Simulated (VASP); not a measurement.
# How long does r²SCAN take for CdZn3S4?

The system is a crystal of composition CdZn3S4. A run at the r²SCAN level (8 atoms, 8×4×6 k mesh) finished in 21 min in VASP, with 1 MPI rank on an AMD EPYC (Zen 5).

Cell: 8 atoms, space group Pmm2, edges of 3.917, 7.876 and 5.574 Å, angles of 90°, 21.50 Å³ per atom. Single points with forces and stress, run with VASP 6.6.1. Settings: an 8×4×6 k mesh; no spin polarisation.
- PBE (plane waves to 500 eV with PAW (Cd, S, Zn)): 4.9 min with 1 MPI rank on an AMD EPYC (Zen 5); gap 1.64 eV, pressure 0.2 GPa, largest force 0.028 eV/Å
- revPBE (plane waves to 500 eV with PAW (Cd, S, Zn)): 6.0 min with 1 MPI rank on an Intel Xeon; gap 1.77 eV, pressure 1.9 GPa, largest force 0.038 eV/Å
- r²SCAN (plane waves to 550 eV with PAW (Cd, S, Zn); also fields on a grid): 21 min with 1 MPI rank on an AMD EPYC (Zen 5); gap 2.15 eV, pressure −1.9 GPa, largest force 0.073 eV/Å

No ratio to PBE is drawn for r²SCAN, since the runs differ in settings. The time of r²SCAN includes a first step with PBE, which took 5.3 min.

Each step of the r²SCAN run was launched with `mpirun -np 1 vasp_std > vasp.out`.

Times are wall-clock times, each measured once on a shared host, where other jobs can slow it. Gaps are read on the k mesh, which can miss the band edges. Results belong to these settings; their convergence is not shown here.
